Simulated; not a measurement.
How long does CCSD(T) take for CH2BF3O2Te?

CH2BF3O2Te (SMILES OB(O)[Te]C(F)(F)F) has 10 atoms, and is taken here as neutral and with spin multiplicity 1. A run at the CCSD(T)/def2-TZVPP level (295 basis functions) took 8.0 s, on one NVIDIA H100 GPU and 2 threads of an AMD EPYC 7R13 (Zen 3). Every run below took under ten seconds.

Neighbour distances include: C–Te 2.17 Å, B–Te 2.20 Å, C–F 1.33 to 1.35 Å, B–O 1.35 Å. Single points, computed with an electronic-structure code. Settings: core potential. Hardware for each run: one NVIDIA H100 GPU and 2 threads of an AMD EPYC 7R13 (Zen 3).

Method     Basis                       Energy (hartree)  Correlation energy (hartree)  HOMO–LUMO gap (eV)  Dipole (D)  Wall time  Notes
PBE-D4     def2-TZVPP (295 functions)  −782.00164        –                             3.76                1.47        2.4 s      also forces
r²SCAN-D4  def2-TZVPP (295 functions)  −782.39787        –                             4.17                1.56        2.5 s      also forces
B3LYP-D4   def2-TZVPP (295 functions)  −782.61994        –                             5.21                1.56        2.4 s      also forces
PBE0-D4    def2-TZVPP (295 functions)  −782.01595        –                             5.68                –           1.7 s
ωB97X-V    def2-TZVPP (295 functions)  −782.33303        –                             9.98                –           2.6 s
B2PLYP     def2-TZVPP (295 functions)  −782.03294        –                             –                   –           2.6 s      11 frozen orbitals
MP2        def2-QZVPP (541 functions)  −781.35717        −2.22372                      –                   –           3.6 s      11 frozen orbitals
CCSD(T)    def2-TZVPP (295 functions)  −781.08913        −1.98000                      –                   –           8.0 s      11 frozen orbitals

No ratio to PBE-D4/def2-TZVPP is drawn for the higher levels, because of different settings or a GPU on a shared host.

The CCSD(T)/def2-TZVPP run was launched with:
    dft run in.yaml --threads 2 --pin off --events-out ev --progress --plain --max-ram 22528MiB --backend cuda --devices 0, --max-vram 18GiB

Each time is the wall time of a single run on a shared host, where other jobs can slow it. Other jobs may have used the GPU too. The program was a development build of December 2026, and later builds may differ in speed. Unless noted, its times include a search for a lower state from other starts. The results hold for the settings shown, and need not be converged.
